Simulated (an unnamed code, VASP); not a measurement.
# Mg5CdTe6 at 2 levels of theory: results, times and hardware

The system is an interface cell of composition Mg5CdTe6. A run at the HSE06+SOC level (12 atoms, 4×4×1 k mesh) took 23 s in the unnamed code, on one NVIDIA GB200 GPU and 8 threads of an Arm Neoverse V2.

Cell: 12 atoms, edges of 4.589, 4.589 and 22.184 Å, angles of 90°, 90° and 120°. Single point with forces, populations and analysis of states, computed with the unnamed code. Settings: plane waves to 420 eV with PAW; a 4×4×1 k mesh; noncollinear spin. HSE06+SOC took 23 s on one NVIDIA GB200 GPU and 8 threads of an Arm Neoverse V2. Result: gap 2.34 eV, largest force 0.141 eV/Å.

The cell is the same as above. Single point with forces, stress and fields on a grid, run with VASP 6.6.1. Settings: plane waves to 520 eV with PAW (Cd, Mg, Te); a 6×6×2 k mesh; no spin polarisation. PBEsol result: gap 1.67 eV, largest force 0.030 eV/Å.

The HSE06+SOC run was launched with `dft run in.yaml --threads 8 --pin off --max-ram 118750MiB --runs-dir r --events-out ev --progress --plain --backend cuda --devices 0, --max-vram 170GiB`.

Times are wall-clock times, each measured once on a shared host, where other jobs can slow it. Other jobs may have used the GPU too. The times of the unnamed code are those of a development build of December 2026. With spin, its times can include a search for a lower state. Gaps lie between the cell's highest filled and lowest empty level on the k mesh. The results hold for the settings shown, and need not be converged.
